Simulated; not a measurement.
The cost of calculations on Ru2Al3

The system is a crystal of composition Ru2Al3. A run at the r²SCAN level (10 atoms, 6×6×8 k mesh) needed 40 s, on 1 thread of an Intel Xeon Platinum 8488C (Sapphire Rapids). Every run below took under five minutes.

Starting cell: 10 atoms, space group P4/mbm, edges of 6.444, 6.444 and 3.631 Å, angles of 90°, 15.08 Å³ per atom. Relaxation of cell and atoms, run with an electronic-structure code. Settings: plane waves to 420 eV with PAW; a 6×6×8 k mesh; no spin polarisation. PBE took 2.3 min on 1 thread of an Intel Xeon Platinum 8488C (Sapphire Rapids). Result: relaxed volume 15.07 Å³/atom, no gap.

Another cell: 10 atoms, space group P4/mbm, edges of 6.423, 6.423 and 3.651 Å, angles of 90°, 15.07 Å³ per atom. Single point with forces and stress, computed with an electronic-structure code. Settings: plane waves to 500 eV with PAW; a 6×6×8 k mesh; no spin polarisation. r²SCAN took 40 s on 1 thread of an Intel Xeon Platinum 8488C (Sapphire Rapids). Result: no gap, pressure −3.5 GPa, largest force 0.067 eV/Å.

The r²SCAN run was launched with:
    dft run input.yaml --threads 1 --pin off --max-ram 2560MiB --backend cpu --events-out ev --progress --plain --runs-dir out

Times are wall-clock times, each measured once on a shared host, where other jobs can slow it. The times of the program are those of a development build of December 2026. The results hold for the settings shown, and need not be converged.
